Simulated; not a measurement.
# Timings for C3H6Br: HF and r²SCAN

C3H6Br (SMILES C[CH-][CH+][BrH+]) has 10 atoms, and is taken here with a charge of +1 and with spin multiplicity 1. A run at the r²SCAN-D4/def2-SVP level (104 basis functions) finished in 2.4 s, on 1 thread of an Arm Neoverse V2. Every run below took under ten seconds.

Neighbour distances: C–Br 2.01 Å, C–C 1.31 to 1.47 Å, Br–H 1.41 Å, C–H 1.07 to 1.09 Å. Single points, run with an electronic-structure code. Hardware for each run: 1 thread of an Arm Neoverse V2.

| Method | Basis | Energy (hartree) | Wall time | Notes |
| --- | --- | --- | --- | --- |
| r²SCAN-D4 | def2-SVP (104 functions) | −2691.24081 | 2.4 s | no search from other starts |
| HF | STO-3G (39 functions) | −2660.07228 | 0.20 s |  |

No cost ratio is given, since the runs differ in settings.

The r²SCAN-D4/def2-SVP run was launched with `dft run input.yaml --threads 1 --pin off --max-ram 2610MiB --events-out events.jsonl --progress --plain --runs-dir runs`.

Each time is the wall time of a single run on a shared host, where other jobs can slow it. The program was a development build of December 2026, and later builds may differ in speed. Unless noted, its times include a search for a lower state from other starts. The results hold for the settings shown, and need not be converged.
